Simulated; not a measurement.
# C5H3BrO2 at 2 levels of theory: results, times and hardware

C5H3BrO2 (SMILES O=Cc1coc(Br)c1) has 11 atoms, and is taken here as neutral and with spin multiplicity 1. A run at the r²SCAN-D4/def2-SVP level (145 basis functions) took 1.7 s, on 4 threads of an Arm Neoverse V2.

Neighbour distances: C–Br 1.86 Å, C–O 1.20 to 1.35 Å, C–C 1.36 to 1.46 Å, C–H 1.07 to 1.11 Å. Single points, computed with an electronic-structure code. Each run used 4 threads of an Arm Neoverse V2.
- r²SCAN-D4 (def2-SVP, 145 functions; no search from other starts): 1.7 s; energy −2916.14418 hartree
- HF (STO-3G, 56 functions): 0.22 s; energy −2881.07034 hartree

No ratio is drawn from the two times, since the runs differ in settings.

The r²SCAN-D4/def2-SVP run was launched with `dft run input.yaml --threads 4 --pin off --max-ram 7830MiB --events-out events.jsonl --progress --plain --runs-dir runs`.

Each time is the wall time of a single run on a shared host, where other jobs can slow it. The program was a development build of December 2026, and later builds may differ in speed. Unless noted, its times include a search for a lower state from other starts. The results hold for the settings shown, and need not be converged.
